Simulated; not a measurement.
# The cost of calculations on CH7FSSi2

CH7FSSi2 (SMILES C[SiH](F)S[SiH3]) has 12 atoms, and is taken here as neutral and with spin multiplicity 1. A run at the CCSD(T)/def2-TZVPP level (286 basis functions) took 3.1 min, on 4 threads of an Arm Neoverse V2. Every run below took under five minutes.

Neighbour distances include: Si–S 2.13 to 2.14 Å, Si–F 1.60 Å, Si–C 1.85 Å, Si–H 1.48 to 1.49 Å. Single points, run with an electronic-structure code. Each one ran with 4 threads of an Arm Neoverse V2.

| Method | Basis | Energy (hartree) | Correlation energy (hartree) | HOMO–LUMO gap (eV) | Dipole (D) | Wall time | Notes |
| --- | --- | --- | --- | --- | --- | --- | --- |
| LDA | def2-TZVPP (286 functions) | −1114.81971 | – | 5.35 | – | 1.4 s |  |
| revPBE-D4 | def2-TZVPP (286 functions) | −1119.34434 | – | 5.58 | – | 2.2 s |  |
| B97M-V | def2-TZVPP (286 functions) | −1119.28171 | – | 6.17 | – | 9.5 s |  |
| r²SCAN-D4 | def2-TZVPP (286 functions) | −1119.42027 | – | 6.18 | 1.61 | 5.5 s | also forces |
| CAM-B3LYP-D4 | def2-TZVPP (286 functions) | −1119.54764 | – | 9.92 | – | 3.9 s |  |
| HSE06-D4 | def2-TZVPP (286 functions) | −1119.01249 | – | 6.82 | – | 3.9 s |  |
| PBE0-D4 | def2-TZVPP (286 functions) | −1119.04066 | – | 7.59 | – | 3.5 s |  |
| B2PLYP | def2-TZVPP (286 functions) | −1119.10026 | – | – | – | 6.0 s | 17 frozen orbitals |
| MP2 | def2-QZVPP (534 functions) | −1117.97255 | −0.92303 | – | – | 23 s | 17 frozen orbitals |
| RPA@PBE | def2-TZVPP (286 functions) | −1118.39473 | −1.45135 | – | – | 5.5 s | 17 frozen orbitals |
| CCSD(T) | def2-TZVPP (286 functions) | −1117.95782 | −0.94456 | – | – | 3.1 min | 17 frozen orbitals |
| CCSDT | STO-3G (44 functions) | −1104.21157 | −0.22297 | – | – | 1.5 s | 17 frozen orbitals; density fitting |

At the same numerical settings on the same kind of machine, B2PLYP/def2-TZVPP took about 4.3 times as long as LDA/def2-TZVPP, RPA@PBE/def2-TZVPP about 3.9 times and CCSD(T)/def2-TZVPP about 130 times. No ratio to LDA/def2-TZVPP is drawn for r²SCAN-D4/def2-TZVPP, MP2/def2-QZVPP or CCSDT/STO-3G, since the runs differ in settings.

The CCSD(T)/def2-TZVPP run was launched with `dft run in.yaml --threads 4 --pin off --events-out ev --progress --plain --max-ram 10444MiB`.

Times are wall-clock times, each measured once on a host shared with other jobs, which makes it rough. The program was a development build of December 2026, and later builds may differ in speed. Unless noted, its times include a search for a lower state from other starts. The results hold for the settings shown, and need not be converged.
